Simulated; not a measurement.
The cost of calculations on C5H7BO

C5H7BO (SMILES CC1=CBC=C1O) has 14 atoms, and is taken here as neutral and with spin multiplicity 1. A run at the r²SCAN-D4/def2-SVP level (133 basis functions) finished in 2.0 s, on 2 threads of an Intel Xeon 6975P-C (Granite Rapids). Every run below took under ten seconds.

Neighbour distances include: C–O 1.34 Å, C–C 1.34 to 1.50 Å, B–C 1.54 to 1.58 Å, O–H 0.97 Å. Single points, computed with an electronic-structure code. Each run used 2 threads of an Intel Xeon 6975P-C (Granite Rapids).

Method     Basis                     Energy (hartree)  HOMO–LUMO gap (eV)  Wall time  Notes
r²SCAN-D4  def2-SVP (133 functions)  −294.38146        2.08                2.0 s      no search from other starts
HF         STO-3G (42 functions)     −289.25615        –                   0.30 s

No ratio is drawn from the two times, since the runs differ in settings.

The r²SCAN-D4/def2-SVP run was launched with:
    dft run input.yaml --threads 2 --pin off --max-ram 5220MiB --events-out events.jsonl --progress --plain --runs-dir runs

Times are wall-clock times, each measured once on a shared host, where other jobs can slow it. The program was a development build of December 2026, and later builds may differ in speed. Unless noted, its times include a search for a lower state from other starts. The results hold for the settings shown, and need not be converged.
